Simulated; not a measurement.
# C2H6BF at 2 levels of theory: results, times and hardware

C2H6BF has 10 atoms, and is taken here as neutral and with spin multiplicity 1. A run at the r²SCAN-D4/def2-SVP level (86 basis functions) needed 1.0 s, on 2 threads of an Arm Neoverse V2. Every run below took under ten seconds.

Neighbour distances: C–C 1.29 Å, F–H 0.94 Å, C–H 1.08 to 1.09 Å, B–H 1.17 to 1.19 Å. No bond of normal length joins C2H2, BH3 and HF, which come within 1.72 Å. Single points, run with an electronic-structure code. Each run used 2 threads of an Arm Neoverse V2.
- r²SCAN-D4 (def2-SVP, 86 functions; no search from other starts): 1.0 s; energy −203.99909 hartree
- HF (STO-3G, 26 functions): 0.08 s; energy −200.40189 hartree

No ratio is drawn from the two times, since the runs differ in settings.

The r²SCAN-D4/def2-SVP run was launched with `dft run input.yaml --threads 2 --pin off --max-ram 4350MiB --events-out events.jsonl --progress --plain --runs-dir runs`.

Each time is the wall time of a single run on a host shared with other jobs, which makes it rough. The program was a development build of December 2026, and later builds may differ in speed. Unless noted, its times include a search for a lower state from other starts. The results hold for the settings shown, and need not be converged.
